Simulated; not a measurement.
# The cost of calculations on BSiH4O

BSiH4O has 7 atoms, and is taken here as neutral and with spin multiplicity 2. A run at the CCSD(T)/def2-TZVPP level (160 basis functions) needed 81 s, on 2 threads of an Arm Neoverse V1. Every run below took under five minutes.

Neighbour distances: Si–O 2.04 Å, B–Si 1.95 Å, O–H 0.96 to 0.97 Å, B–H 1.20 to 1.22 Å. Single points, run with an electronic-structure code. Settings: def2-TZVPP (160 functions); unrestricted. Each run used 2 threads of an Arm Neoverse V1.

| Method | Energy (hartree) | Correlation energy (hartree) | Wall time | Notes |
| --- | --- | --- | --- | --- |
| PBE-D4 | −391.65653 | – | 4.1 s |  |
| r²SCAN-D4 | −391.84254 | – | 10 s |  |
| B3LYP-D4 | −391.96429 | – | 4.6 s |  |
| PBE0-D4 | −391.68909 | – | 5.5 s |  |
| ωB97M-V | −391.86157 | – | 17 s |  |
| CCSD(T) | −391.27800 | −0.50786 | 81 s | 7 frozen orbitals |

No ratio to PBE-D4 is drawn for the higher levels, because of different settings or searches for a lower state.

The CCSD(T) run was launched with `dft run in.yaml --threads 2 --pin off --events-out ev --progress --plain --max-ram 4352MiB`.

Each time is the wall time of a single run on a host shared with other jobs, which makes it rough. The program was a development build of December 2026, and later builds may differ in speed. Unless noted, its times include a search for a lower state from other starts. Results belong to these settings; their convergence is not shown here.
